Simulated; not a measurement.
# The cost of calculations on C2H4AlGe

C2H4AlGe (SMILES [CH]1=[Ge][AlH][CH2]1) has 8 atoms, and is taken here as neutral and with spin multiplicity 2. A run at the r²SCAN-D4/def2-SVP level (98 basis functions) needed 7.2 s, on 2 threads of an Intel Xeon at 2.5 GHz (Skylake/Cascade Lake). Every run below took under ten seconds.

Neighbour distances include: Al–Ge 2.45 Å, Ge–C 1.86 Å, Al–C 2.01 Å, C–C 1.51 Å. Single points, run with an electronic-structure code. Settings: unrestricted. Each run used 2 threads of an Intel Xeon at 2.5 GHz (Skylake/Cascade Lake).

| Method | Basis | Energy (hartree) | Wall time | Notes |
| --- | --- | --- | --- | --- |
| r²SCAN-D4 | def2-SVP (98 functions) | −2397.47822 | 7.2 s | no search from other starts |
| HF | STO-3G (41 functions) | −2367.80048 | 4.8 s |  |

No ratio is drawn from the two times, since the runs differ in settings. ⟨S²⟩ of the unrestricted determinant reaches 1.48, against 0.75 for a pure spin state.

The r²SCAN-D4/def2-SVP run was launched with `dft run input.yaml --threads 2 --pin off --max-ram 4350MiB --events-out events.jsonl --progress --plain --runs-dir runs`.

Times are wall-clock times, each measured once on a shared host, where other jobs can slow it. The program was a development build of December 2026, and later builds may differ in speed. Unless noted, its times include a search for a lower state from other starts. The results hold for the settings shown, and need not be converged.
